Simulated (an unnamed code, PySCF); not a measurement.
# How long does PBE0 take for C3H7F3Si2?

C3H7F3Si2 (SMILES FC(F)(F)C([SiH3])=C[SiH3]) has 15 atoms, and is taken here as neutral and with spin multiplicity 1. An NMR calculation at the PBE0/pcSseg-1 level (185 basis functions) took 62 s in PySCF, on 1 thread of an AMD EPYC.

Neighbour distances include: Si–C 1.89 to 1.90 Å, C–F 1.35 Å, C–C 1.33 to 1.49 Å, Si–H 1.46 to 1.47 Å. Single points, computed with the unnamed code. Hardware for each run: 4 threads of an Arm Neoverse V1.
- r²SCAN-D4 (def2-SVP, 155 functions; no search from other starts): energy −996.27333 hartree
- HF (STO-3G, 55 functions): energy −981.60419 hartree

Neighbour distances include: Si–C 1.89 to 1.90 Å, C–F 1.35 Å, C–C 1.33 to 1.49 Å, Si–H 1.46 to 1.47 Å. NMR calculation, run with PySCF 2.14.0 (with in-house routines). Settings: pcSseg-1 (185 functions); density fitting. PBE0 took 62 s on 1 thread of an AMD EPYC. Result: mean C shielding 35.9 ppm, mean H shielding 26.95 ppm, HOMO–LUMO gap 6.92 eV.

The r²SCAN-D4/def2-SVP run was launched with `dft run input.yaml --threads 4 --pin off --max-ram 7830MiB --events-out events.jsonl --progress --plain --runs-dir runs`.

Times are wall-clock times, each measured once on a host shared with other jobs, which makes it rough. The unnamed code was a development build of December 2026. The results hold for the settings shown, and need not be converged.
